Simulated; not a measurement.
# The cost of calculations on S4O15I2

The system is a periodic cell of composition S4O15I2. A run at the r²SCAN level (21 atoms, 5×4×3 k mesh) needed 4.9 min, on 2 threads of an Arm Neoverse N1. Every run below took under ten minutes.

Cell: 21 atoms, space group P1, edges of 5.451, 6.677 and 9.078 Å, angles of 95.9°, 94.5° and 109.1°, 14.68 Å³ per atom. Single points with forces, stress, populations and field gradients, computed with an electronic-structure code. Settings: a 5×4×3 k mesh; no spin polarisation. Each run used 2 threads of an Arm Neoverse N1.

| Method | Basis | Gap (eV) | Pressure (GPa) | Largest force (eV/Å) | Wall time | Notes |
| --- | --- | --- | --- | --- | --- | --- |
| PBE | PAW, 420 eV | 2.49 | 6.5 | 1.315 | 2.8 min | also fields on a grid |
| r²SCAN | PAW, 500 eV | 2.85 | 1.5 | 0.441 | 4.9 min |  |

No ratio is drawn from the two times, since the runs differ in settings.

The r²SCAN run was launched with `dft run input.yaml --threads 2 --pin off --max-ram 5120MiB --backend cpu --events-out ev --progress --plain --runs-dir out`.

Each time is the wall time of a single run on a host shared with other jobs, which makes it rough. The program was a development build of December 2026, and later builds may differ in speed. Gaps are read on the k mesh, which can miss the band edges. The results hold for the settings shown, and need not be converged.
